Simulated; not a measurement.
# What LDA and r²SCAN cost for Ti16BN16

The system is a supercell of composition Ti16BN16. A run at the r²SCAN level (33 atoms, 3×3×3 k mesh) finished in 8.6 s, on one NVIDIA H100 GPU and 2 threads of an AMD EPYC 7R13 (Zen 3). Every run below took under a minute.

Cell: 33 atoms, edges of 7.356 Å, angles of 109.5°, 9.28 Å³ per atom. Single points with forces, computed with an electronic-structure code. Settings: a 3×3×3 k mesh; no spin polarisation. Hardware for each run: one NVIDIA H100 GPU and 2 threads of an AMD EPYC 7R13 (Zen 3).
- LDA (plane waves to 420 eV with PAW): 12 s; no gap, largest force 0.134 eV/Å
- PBEsol (plane waves to 420 eV with PAW): 8.7 s; no gap, largest force 0.043 eV/Å
- r²SCAN (plane waves to 500 eV with PAW): 8.6 s; no gap, largest force 0.059 eV/Å

No ratio to LDA is drawn for r²SCAN, since the runs differ in settings.

Each time is the wall time of a single run on a host shared with other jobs, which makes it rough. Other jobs may have used the GPU too. The times of the program are those of a development build of December 2026. Results belong to these settings; their convergence is not shown here.
